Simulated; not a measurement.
# The cost of calculations on Si3H3F2

Si3H3F2 (SMILES F[Si]=[Si](F)[SiH3]) has 8 atoms, and is taken here as neutral and with spin multiplicity 2. A run at the r²SCAN-D4/def2-SVP level (97 basis functions) finished in 2.5 s, on 2 threads of an Intel Xeon 6975P-C (Granite Rapids).

Neighbour distances: Si–Si 2.24 to 2.33 Å, Si–F 1.66 to 1.67 Å, Si–H 1.48 Å. Single points, computed with an electronic-structure code. Settings: unrestricted. Each run used 2 threads of an Intel Xeon 6975P-C (Granite Rapids).
- r²SCAN-D4 (def2-SVP, 97 functions; no search from other starts): 2.5 s; energy −1069.38300 hartree
- HF (STO-3G, 40 functions): 0.41 s; energy −1054.56954 hartree

No cost ratio is given, since the runs differ in settings.

The r²SCAN-D4/def2-SVP run was launched with `dft run input.yaml --threads 2 --pin off --max-ram 4350MiB --events-out events.jsonl --progress --plain --runs-dir runs`.

Each time is the wall time of a single run on a shared host, where other jobs can slow it. The times of the program are those of a development build of December 2026. Unless noted, its times include a search for a lower state from other starts. The results hold for the settings shown, and need not be converged.
